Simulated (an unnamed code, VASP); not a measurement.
# What PBE and r²SCAN cost for MnAs

The system is a crystal of composition MnAs. A run at the r²SCAN level (2 atoms, 12×12×12 k mesh) finished in 25 s in the unnamed code, on 2 threads of an Arm Neoverse V1.

Cell: 2 atoms, space group F-43m, edges of 4.002 Å, angles of 60°, 22.66 Å³ per atom. Single points with forces, stress and populations, computed with the unnamed code. Settings: a 12×12×12 k mesh; spin-polarised. Each one ran with 2 threads of an Arm Neoverse V1.

| Method | Basis | Gap (eV) | Pressure (GPa) | Net moment (μB) | Wall time | Notes |
| --- | --- | --- | --- | --- | --- | --- |
| PBE | PAW, 420 eV | none | 0.0 | 3.72 | 12 s |  |
| r²SCAN | PAW, 500 eV | none | 2.2 | 4.00 | 25 s | also fields on a grid |

No ratio is drawn from the two times, since the runs differ in settings.

Starting cell: 2 atoms, space group F-43m, edges of 4.044 Å, angles of 60°, 23.37 Å³ per atom. Relaxation of cell and atoms, computed with VASP 6.6.1. Further output: populations. Settings: plane waves to 600 eV with PAW (As, Mn_pv); a 12×12×12 k mesh; spin-polarised; r²SCAN with 1 MPI rank on an Intel Xeon Platinum 8488C (Sapphire Rapids). Result: relaxed volume 23.43 Å³/atom, no gap, net moment 4.00 μB.

A busy host probably lengthened the run of r²SCAN.

The r²SCAN (unnamed code) run was launched with `dft run input.yaml --threads 2 --pin off --max-ram 2662MiB --backend cpu --events-out ev --progress --plain --runs-dir out`.

Each time is the wall time of a single run on a host shared with other jobs, which makes it rough. The times of the unnamed code are those of a development build of December 2026. With spin, its times can include a search for a lower state. The results hold for the settings shown, and need not be converged.
